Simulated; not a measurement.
# The cost of calculations on LiBHO

LiBHO has 4 atoms, and is taken here with a charge of +1 and with spin multiplicity 1. A run at the B3LYP-D4/def2-TZVPP level (95 basis functions) finished in 0.40 s, on 2 threads of an AMD EPYC 9R45 (Zen 5).

Neighbour distances: B–O 1.22 Å, Li–O 1.75 Å. No bond of normal length joins LiBO and H, which come within 19.80 Å. Single points, computed with an electronic-structure code. Settings: def2-TZVPP (95 functions). Hardware for each run: 2 threads of an AMD EPYC 9R45 (Zen 5).

| Method | Energy (hartree) | HOMO–LUMO gap (eV) | Wall time |
| --- | --- | --- | --- |
| PBE-D4 | −107.71806 | – | 0.35 s |
| r²SCAN-D4 | −107.78959 | – | 0.65 s |
| B3LYP-D4 | −107.84978 | – | 0.40 s |
| PBE0-D4 | −107.68372 | 0.16 | 0.40 s |
| ωB97M-V | −107.72745 | – | 1.0 s |

No ratio to PBE-D4 is drawn for the higher levels, because of a very short run.

The B3LYP-D4 run was launched with `dft run in.yaml --threads 2 --pin off --events-out ev --progress --plain --max-ram 4352MiB`.

Times are wall-clock times, each measured once on a host shared with other jobs, which makes it rough. The program was a development build of December 2026, and later builds may differ in speed. Unless noted, its times include a search for a lower state from other starts. The results hold for the settings shown, and need not be converged.
